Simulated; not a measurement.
# How long does HSE06 take for V2O5?

The system is a crystal of composition V2O5. A run at the HSE06 level (7 atoms, 6×6×4 k mesh) took 2.5 min, on one NVIDIA H100 GPU and 2 threads of an AMD EPYC 7R13 (Zen 3). Every run below took under five minutes.

Cell: 7 atoms, space group C2/m, edges of 5.695, 5.695 and 5.165 Å, angles of 94.7°, 94.7° and 29.1°, 11.60 Å³ per atom. Single points with forces, stress and bands on a path, computed with an electronic-structure code. Settings: no spin polarisation.

| Method | Basis | k mesh | Gap (eV) | Pressure (GPa) | Largest force (eV/Å) | Wall time | Hardware | Notes |
| --- | --- | --- | --- | --- | --- | --- | --- | --- |
| PBE | PAW, 420 eV | 10×10×6 | 1.45 | 6.5 | 0.357 | 13 s | 2 threads, AMD EPYC 7R13 (Zen 3) | also fields on a grid |
| r²SCAN | PAW, 500 eV | 10×10×6 | 1.65 | 1.1 | 0.034 | 24 s | 2 threads, AMD EPYC 7R13 (Zen 3) |  |
| HSE06 | PAW, 420 eV | 6×6×4 | 2.57 | −3.0 | 0.568 | 2.5 min | 1 × NVIDIA H100 + 2 threads, AMD EPYC 7R13 (Zen 3) |  |
| PBE0 | PAW, 420 eV | 6×6×4 | 3.28 | −3.1 | 0.581 | 4.7 min | 1 × NVIDIA H100 + 2 threads, AMD EPYC 7R13 (Zen 3) |  |

No ratio to PBE is drawn for r²SCAN, HSE06 or PBE0, since the runs differ in hardware or settings.

Starting cell: 7 atoms, space group C2/m, edges of 6.266, 6.266 and 4.830 Å, angles of 98°, 98° and 27.6°, 12.42 Å³ per atom. Relaxations of cell and atoms, computed with an electronic-structure code. Settings: no spin polarisation.

| Method | Basis | k mesh | Relaxed volume (Å³/atom) | Gap (eV) | Wall time | Hardware |
| --- | --- | --- | --- | --- | --- | --- |
| PBE-D3(BJ) | PAW, 420 eV | 8×8×6 | 11.84 | 1.44 | 1.9 min | 2 threads, AMD EPYC 7R13 (Zen 3) |
| r²SCAN | PAW, 500 eV | 8×8×4 | 12.09 | 1.71 | 3.7 min | 2 threads, Arm Neoverse V1 |

No cost ratio is given, since the runs differ in hardware and settings.

The r²SCAN (relaxation) run was launched with `dft run input.yaml --threads 2 --pin off --max-ram 5120MiB --backend cpu --events-out ev --progress --plain --runs-dir out`.

Times are wall-clock times, each measured once on a shared host, where other jobs can slow it. Other jobs may have used the GPU too. The times of the program are those of a development build of December 2026. Gaps are read on the k mesh, which can miss the band edges. Results belong to these settings; their convergence is not shown here.
